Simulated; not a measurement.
# C7H6O3 at 2 levels of theory: results, times and hardware

C7H6O3 (SMILES O=C(O)c1cccc(O)c1) has 16 atoms, and is taken here as neutral and with spin multiplicity 3, which need not be its ground state. A run at the RPA@r²SCAN/STO-3G level (56 basis functions) finished in 56 s, on 2 threads of an AMD EPYC 7R13 (Zen 3).

Neighbour distances: C–O 1.16 to 1.46 Å, C–C 1.28 to 1.61 Å, O–H 1.08 to 1.10 Å, C–H 0.94 to 1.21 Å. The geometry need not be a minimum. Single point, computed with an electronic-structure code. Settings: STO-3G (56 functions); unrestricted; scalar-relativistic. RPA@r²SCAN (10 frozen orbitals) took 56 s on 2 threads of an AMD EPYC 7R13 (Zen 3). Result: energy −487.51871 hartree, correlation energy −0.97048 hartree.

Another geometry was used too. Neighbour distances: C–O 1.50 to 1.69 Å, C–C 1.73 to 1.85 Å, O–H 1.20 to 1.21 Å. No bond of normal length joins its 5 pieces, which come within 1.35 Å. The geometry need not be a minimum. Single point, run with an electronic-structure code. Settings: def2-SVPD (257 functions); unrestricted. wPBEh took 28 s on 2 threads of an AMD EPYC 7R13 (Zen 3). Result: energy −494.34870 hartree.

⟨S²⟩ of the unrestricted determinant reaches 2.38, against 2.00 for a pure spin state.

The RPA@r²SCAN/STO-3G run was launched with `dft run in.yaml --threads 2 --pin off --events-out ev --progress --plain --max-ram 20480MiB --backend cpu`.

Each time is the wall time of a single run on a shared host, where other jobs can slow it. The program was a development build of December 2026, and later builds may differ in speed. Unless noted, its times include a search for a lower state from other starts. The results hold for the settings shown, and need not be converged.
